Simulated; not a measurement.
Cu2Br: results and run times by method

Cu2Br has 3 atoms, and is taken here as neutral and with spin multiplicity 4, which need not be its ground state. A run at the CCSD(T)/def2-TZVP level (138 basis functions) finished in 23 s, on 4 threads of an Arm Neoverse V2, building on an earlier run. Every run below took under a minute.

Neighbour distances: Cu–Br 2.43 Å, Cu–Cu 2.48 Å. Single points, computed with an electronic-structure code. Settings: def2-TZVP (138 functions); unrestricted; no search from other starts; started from an earlier run. Hardware for each run: 4 threads of an Arm Neoverse V2.

Method     Energy (hartree)  Correlation energy (hartree)  Wall time  Notes
BLYP-D4    −5855.39509       –                             3.5 s
PBE-D4     −5854.29769       –                             3.5 s
B97M-V     −5854.01443       –                             14 s
r²SCAN-D4  −5855.12729       –                             8.0 s
HF         −5850.29432       –                             4.9 s
B3LYP-D4   −5855.28271       –                             7.5 s
PBE0-D4    −5854.36457       –                             9.0 s
RPA@PBE    −5851.59710       −1.49249                      4.8 s      27 frozen orbitals
CCSD(T)    −5851.27071       −0.97638                      23 s       27 frozen orbitals

No ratio to PBE-D4 is drawn for the higher levels, because of different settings or a start from an earlier run. ⟨S²⟩ of the unrestricted determinant reaches 4.05, against 3.75 for a pure spin state. The T1 diagnostic reaches 0.089, so coupled cluster is less dependable here than usual.

The CCSD(T) run was launched with:
    dft run in.yaml --threads 4 --pin off --events-out ev --progress --plain --max-ram 3916MiB

Each time is the wall time of a single run on a shared host, where other jobs can slow it. The times of the program are those of a development build of December 2026. The results hold for the settings shown, and need not be converged.
